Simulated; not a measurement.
# C18H8F6S4: results and run times by method

C18H8F6S4 has 36 atoms, and is taken here with a charge of +1 and with spin multiplicity 2. A run at the PBE0-D4/def2-TZVP level (940 basis functions) finished in 19 s, on one NVIDIA H100 GPU and 2 threads of an AMD EPYC 7R13 (Zen 3). Every run below took under a minute.

Neighbour distances: C–S 1.74 to 1.75 Å, C–F 1.35 to 1.36 Å, C–C 1.38 to 1.50 Å, C–H 1.10 Å. Single points, run with an electronic-structure code. Settings: def2-TZVP (940 functions); unrestricted; no search from other starts; density fitting. Each one ran with one NVIDIA H100 GPU and 2 threads of an AMD EPYC 7R13 (Zen 3).
- PBE-D4 (started from an earlier run): 14 s; energy −2880.87675 hartree
- PBE0-D4: 19 s; energy −2881.00725 hartree

No cost ratio is given, since the runs differ in settings.

The PBE0-D4 run was launched with `dft run in.yaml --threads 2 --pin off --events-out ev --progress --plain --max-ram 32768MiB --backend cuda --devices 0, --max-vram 18GiB`.

Each time is the wall time of a single run on a host shared with other jobs, which makes it rough. Other jobs may have used the GPU too. The times of the program are those of a development build of December 2026. The results hold for the settings shown, and need not be converged.
